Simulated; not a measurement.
How long does CCSD(T) take for CH2FNSi?

CH2FNSi (SMILES N=C=[SiH]F) has 6 atoms, and is taken here as neutral and with spin multiplicity 1. A run at the CCSD(T)/def2-TZVPP level (163 basis functions) finished in 5.0 min, on 2 threads of an Intel Xeon at 2.5 GHz.

Neighbour distances include: Si–F 1.64 Å, Si–C 1.93 Å, C–N 1.20 Å, Si–H 1.59 Å. The geometry need not be a minimum. Single points with forces, computed with an electronic-structure code. Settings: def2-TZVPP (163 functions). Hardware for each run: 2 threads of an Intel Xeon at 2.5 GHz.

Method     Energy (hartree)  Correlation energy (hartree)  HOMO–LUMO gap (eV)  Dipole (D)  Wall time  Notes
PBE-D4     −483.10855        –                             –                   4.23        4.6 s
r²SCAN-D4  −483.33458        –                             –                   4.37        6.5 s
PBE0-D4    −483.12462        –                             4.29                4.54        6.5 s
ωB97M-V    −483.37861        –                             –                   4.80        16 s
CCSD(T)    −482.66536        −0.76172                      –                   –           5.0 min    8 frozen orbitals

With matching settings and hardware, r²SCAN-D4 took about 1.4 times as long as PBE-D4, ωB97M-V about 3.4 times and CCSD(T) about 65 times.

The CCSD(T) run was launched with:
    dft run in.yaml --threads 2 --pin off --events-out ev --progress --plain --max-ram 3481MiB

Times are wall-clock times, each measured once on a shared host, where other jobs can slow it. The times of the program are those of a development build of December 2026. Unless noted, its times include a search for a lower state from other starts. Results belong to these settings; their convergence is not shown here.
